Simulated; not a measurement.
# The cost of calculations on C4H9F2In

C4H9F2In has 16 atoms, and is taken here with a charge of +1 and with spin multiplicity 2. A run at the r²SCAN0/x2c-TZVPPall level (372 basis functions) needed 84 s, on 4 threads of an Arm Neoverse V1. Every run below took under five minutes.

Neighbour distances: In–F 1.95 Å, In–C 2.14 Å, C–C 1.52 Å, C–H 1.09 to 1.10 Å. Single points with forces, run with an electronic-structure code. Hardware for each run: 4 threads of an Arm Neoverse V1.

| Method | Basis | Energy (hartree) | Wall time | Notes |
| --- | --- | --- | --- | --- |
| LDA | def2-TZVPP (362 functions) | −544.42646 | 15 s | unrestricted; core potential |
| r²SCAN0 | x2c-TZVPPall (372 functions) | −6238.42513 | 84 s | restricted open-shell |

No ratio is drawn from the two times, since the runs differ in settings.

The r²SCAN0/x2c-TZVPPall run was launched with `dft run in.yaml --threads 4 --pin off --events-out ev --progress --plain --max-ram 11315MiB`.

Each time is the wall time of a single run on a host shared with other jobs, which makes it rough. The program was a development build of December 2026, and later builds may differ in speed. Unless noted, its times include a search for a lower state from other starts. Results belong to these settings; their convergence is not shown here.
